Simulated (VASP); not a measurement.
# NpSe: results and run times by method

The system is a crystal of composition NpSe. A run at the HSE06 level (2 atoms, 6×6×6 k mesh) took 2.7 h in VASP, on one NVIDIA H100 GPU and 1 MPI rank on an AMD EPYC 7R13 (Zen 3).

Cell: 2 atoms, space group F-43m, edges of 4.701 Å, angles of 60°, 36.73 Å³ per atom. Single points with populations, run with VASP 6.6.1. Settings: a 6×6×6 k mesh; spin-polarised.

| Method | Basis | Gap (eV) | Pressure (GPa) | Net moment (μB) | Wall time | Hardware | Notes |
| --- | --- | --- | --- | --- | --- | --- | --- |
| PBE+U | PAW (Np, Se), 500 eV | none | 0.2 | 4.56 | 82 s | 1 MPI rank, AMD EPYC 7R13 (Zen 3) | U = 4 eV on Np |
| HSE06 | PAW (Np, Se), 450 eV | none | −1.8 | 4.98 | 2.7 h | 1 × NVIDIA H100 + 1 MPI rank, AMD EPYC 7R13 (Zen 3) |  |

No cost ratio is given, since the runs differ in hardware and settings. The time of HSE06 includes a first step with PBE, which took 91 s. A busy host probably lengthened the run of PBE+U.

Each step of the HSE06 run was launched with `mpirun -np 1 vasp_std > vasp.out`.

Times are wall-clock times, each measured once on a host shared with other jobs, which makes it rough. Other jobs may have used the GPU too. Some runs may not have reached the lowest state. Results belong to these settings; their convergence is not shown here.
